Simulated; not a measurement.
How long does r²SCAN take for C2H5Al2?

C2H5Al2 has 9 atoms, and is taken here as neutral and with spin multiplicity 2. A run at the r²SCAN-D4/def2-SVP level (89 basis functions) finished in 3.3 s, on 2 threads of an Arm Neoverse V2. Every run below took under ten seconds.

Neighbour distances include: Al–Al 2.61 Å, Al–C 2.05 to 2.06 Å, C–C 1.34 Å, Al–H 1.57 to 1.62 Å. Single points, computed with an electronic-structure code. Settings: unrestricted. Hardware for each run: 2 threads of an Arm Neoverse V2.

Method     Basis                    Energy (hartree)  Wall time  Notes
r²SCAN-D4  def2-SVP (89 functions)  −563.63933        3.3 s      no search from other starts
HF         STO-3G (33 functions)    −555.55812        0.36 s

No ratio is drawn from the two times, since the runs differ in settings. ⟨S²⟩ of the unrestricted determinant reaches 1.12, against 0.75 for a pure spin state.

The r²SCAN-D4/def2-SVP run was launched with:
    dft run input.yaml --threads 2 --pin off --max-ram 4350MiB --events-out events.jsonl --progress --plain --runs-dir runs

Times are wall-clock times, each measured once on a shared host, where other jobs can slow it. The times of the program are those of a development build of December 2026. Unless noted, its times include a search for a lower state from other starts. Results belong to these settings; their convergence is not shown here.
